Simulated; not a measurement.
The cost of calculations on AlPH

AlPH has 3 atoms, and is taken here as neutral and with spin multiplicity 4, which need not be its ground state. A run at the CCSD(T)/def2-QZVPP level (170 basis functions) needed 78 s, on 4 threads of an Arm Neoverse V1. Every run below took under five minutes.

Neighbour distances: Al–P 2.39 Å, P–H 1.43 Å. The geometry need not be a minimum. Single points, computed with an electronic-structure code.

Method               Basis                       Energy (hartree)  Correlation energy (hartree)  Wall time  Hardware                                            Notes
PBE                  6-31G (28 functions)        −583.90507        –                             1.4 s      1 thread, AMD EPYC 7R13 (Zen 3)                     unrestricted
r²SCAN               6-31G (28 functions)        −584.14754        –                             3.1 s      1 thread, AMD EPYC 7R13 (Zen 3)                     unrestricted
HF                   6-31G (28 functions)        −583.08829        –                             0.36 s     1 thread, AMD EPYC 7R13 (Zen 3)                     unrestricted
B3LYP                6-31G (28 functions)        −584.23590        –                             2.0 s      1 thread, AMD EPYC 7R13 (Zen 3)                     unrestricted
PBE0                 6-31G (28 functions)        −583.95676        –                             1.2 s      1 thread, AMD EPYC 7R13 (Zen 3)                     unrestricted
ωB97M-V              6-31G (28 functions)        −584.15012        –                             5.5 s      1 thread, AMD EPYC 7R13 (Zen 3)                     unrestricted
B2PLYP               6-31G (28 functions)        −583.91554        –                             1.1 s      1 thread, AMD EPYC 7R13 (Zen 3)                     10 frozen orbitals; unrestricted
MP2                  def2-mTZVP (47 functions)   −583.26716        −0.10871                      0.24 s     1 thread, Arm Neoverse V2                           10 frozen orbitals; unrestricted; no search from other starts
RPA@PBE              6-31G (28 functions)        −583.21333        −0.13969                      2.5 s      1 thread, AMD EPYC 7R13 (Zen 3)                     10 frozen orbitals; unrestricted
FIC-NEVPT4(SD)(7,7)  6-31G* (40 functions)       −583.26409        –                             4.6 s      1 thread, Arm Neoverse V1                           frozen core; restricted open-shell
CCSD(T)              6-31G (28 functions)        −583.16592        −0.07763                      1.4 s      1 thread, AMD EPYC 7R13 (Zen 3)                     10 frozen orbitals; unrestricted
CCSD(T)              def2-QZVPP (170 functions)  −583.40197        −0.21291                      78 s       4 threads, Arm Neoverse V1                          10 frozen orbitals; unrestricted
CCSDT                6-31G* (40 functions)       −583.27113        −0.15158                      40 s       1 thread, Arm Neoverse V1                           10 frozen orbitals; restricted open-shell; also forces
CCSDT(Q)             6-31G (28 functions)        −583.16656        −0.07827                      3.4 s      1 thread, AMD EPYC 7R13 (Zen 3)                     10 frozen orbitals; unrestricted
CCSDTQ               6-31G (28 functions)        −583.16657        −0.07827                      43 s       1 × NVIDIA H100 + 2 threads, AMD EPYC 7R13 (Zen 3)  10 frozen orbitals; unrestricted
full CI              6-31G (28 functions)        −583.16656        –                             18 s       1 × NVIDIA H100 + 2 threads, AMD EPYC 7R13 (Zen 3)  10 frozen orbitals; restricted open-shell

No ratio to PBE/6-31G is drawn for the higher levels, because of different hardware or settings or searches for a lower state. CCSDTQ/6-31G lies 0.65 millihartree below CCSD(T)/6-31G. The T1 diagnostic reaches 0.050, so coupled cluster is less dependable here than usual.

The CCSD(T)/def2-QZVPP run was launched with:
    dft run in.yaml --threads 4 --pin off --events-out ev --progress --plain --max-ram 9574MiB

Each time is the wall time of a single run on a shared host, where other jobs can slow it. Other jobs may have used the GPU too. The program was a development build of December 2026, and later builds may differ in speed. Unless noted, its times include a search for a lower state from other starts. The results hold for the settings shown, and need not be converged.
